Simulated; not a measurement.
# What r²SCAN and CCSD(T) cost for C3H11OPSi2

C3H11OPSi2 (SMILES C[SiH]1CC[SiH](P)O1) has 18 atoms, and is taken here as neutral and with spin multiplicity 1. A run at the CCSD(T)/def2-SVP level (165 basis functions) needed 34 s, on 4 threads of an Arm Neoverse V2.

Neighbour distances include: Si–P 2.26 Å, Si–O 1.68 to 1.69 Å, Si–C 1.87 to 1.90 Å, C–C 1.55 Å. Single points, computed with an electronic-structure code. Hardware for each run: 4 threads of an Arm Neoverse V2.
- MP2 (def2-TZVPP, 404 functions; 19 frozen orbitals): 12 s; energy −1114.86257 hartree, correlation energy −1.15155 hartree
- CCSD(T) (def2-SVP, 165 functions; 19 frozen orbitals): 34 s; energy −1114.18953 hartree, correlation energy −1.03675 hartree

No cost ratio is given, since the runs differ in settings.

Another geometry was used too. Neighbour distances include: Si–P 2.23 Å, Si–O 1.63 to 1.65 Å, Si–C 1.89 to 1.91 Å, C–C 1.53 Å. Single point, run with an electronic-structure code. Settings: def2-SVP (165 functions); no search from other starts. r²SCAN-D4 took 2.2 s on 4 threads of an Arm Neoverse V2. Result: energy −1115.98361 hartree.

The CCSD(T)/def2-SVP run was launched with `dft run input.yaml --threads 4 --pin off --max-ram 7830MiB --events-out events.jsonl --progress --plain --runs-dir runs`.

Each time is the wall time of a single run on a host shared with other jobs, which makes it rough. The program was a development build of December 2026, and later builds may differ in speed. Unless noted, its times include a search for a lower state from other starts. The results hold for the settings shown, and need not be converged.
